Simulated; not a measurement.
# How long does r²SCAN take for C3H3Mg?

C3H3Mg (SMILES [CH]C#[C][MgH2-]) has 7 atoms, and is taken here with a charge of −1 and with spin multiplicity 3, which need not be its ground state. A run at the r²SCAN-D4/def2-SVPD level (105 basis functions) needed 4.8 s, on 2 threads of an Intel Xeon at 2.5 GHz (Skylake/Cascade Lake).

Neighbour distances: Mg–C 2.14 Å, C–C 1.27 to 1.29 Å, Mg–H 1.73 to 1.74 Å, C–H 1.06 Å. Single points, computed with an electronic-structure code. Settings: unrestricted. Each run used 2 threads of an Intel Xeon at 2.5 GHz (Skylake/Cascade Lake).

| Method | Basis | Energy (hartree) | Wall time | Notes |
| --- | --- | --- | --- | --- |
| r²SCAN-D4 | def2-SVPD (105 functions) | −315.80849 | 4.8 s | no search from other starts |
| HF | STO-3G (27 functions) | −310.74536 | 0.35 s |  |

No cost ratio is given, since the runs differ in settings. ⟨S²⟩ of the unrestricted determinant reaches 2.44, against 2.00 for a pure spin state.

The r²SCAN-D4/def2-SVPD run was launched with `dft run input.yaml --threads 2 --pin off --max-ram 4350MiB --events-out events.jsonl --progress --plain --runs-dir runs`.

Each time is the wall time of a single run on a host shared with other jobs, which makes it rough. The program was a development build of December 2026, and later builds may differ in speed. Unless noted, its times include a search for a lower state from other starts. Results belong to these settings; their convergence is not shown here.
